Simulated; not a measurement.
# How long does HSE06 take for AlSi63C64?

The system is a supercell of composition AlSi63C64. A run at the HSE06 level (128 atoms, 1×1×1 shifted k mesh) needed 64 s, on one NVIDIA GB200 GPU and 8 threads of an Arm Neoverse V2. Every run below took under five minutes.

Cell: 128 atoms, edges of 12.323 Å, angles of 60°, 10.34 Å³ per atom. Single point with forces, populations and analysis of states, computed with an electronic-structure code. Settings: plane waves to 420 eV with PAW; a 1×1×1 shifted k mesh; spin-polarised; symmetry off. HSE06 took 64 s on one NVIDIA GB200 GPU and 8 threads of an Arm Neoverse V2. Result: largest force 0.506 eV/Å.

At one k point in this cell, the results of HSE06 may be off. The forces show that the atoms are well away from equilibrium.

Starting cell: 128 atoms, edges of 12.323 Å, angles of 60°, 10.34 Å³ per atom. Its atoms' positions may differ from those above. Relaxation of the atoms, run with an electronic-structure code. Further output: populations. Settings: plane waves to 420 eV with PAW; a 1×1×1 shifted k mesh; spin-polarised; symmetry off. PBEsol took 9.4 s on one NVIDIA GB200 GPU and 8 threads of an Arm Neoverse V2. Result: gap 0.01 eV, net moment 0.94 μB.

The HSE06 run was launched with `dft run in.yaml --threads 8 --pin off --max-ram 118750MiB --runs-dir r --events-out ev --progress --plain --backend cuda --devices 0, --max-vram 170GiB`.

Each time is the wall time of a single run on a shared host, where other jobs can slow it. Other jobs may have used the GPU too. The program was a development build of December 2026, and later builds may differ in speed. With spin, its times can include a search for a lower state. Gaps lie between the cell's highest filled and lowest empty level on the k mesh. Results belong to these settings; their convergence is not shown here.
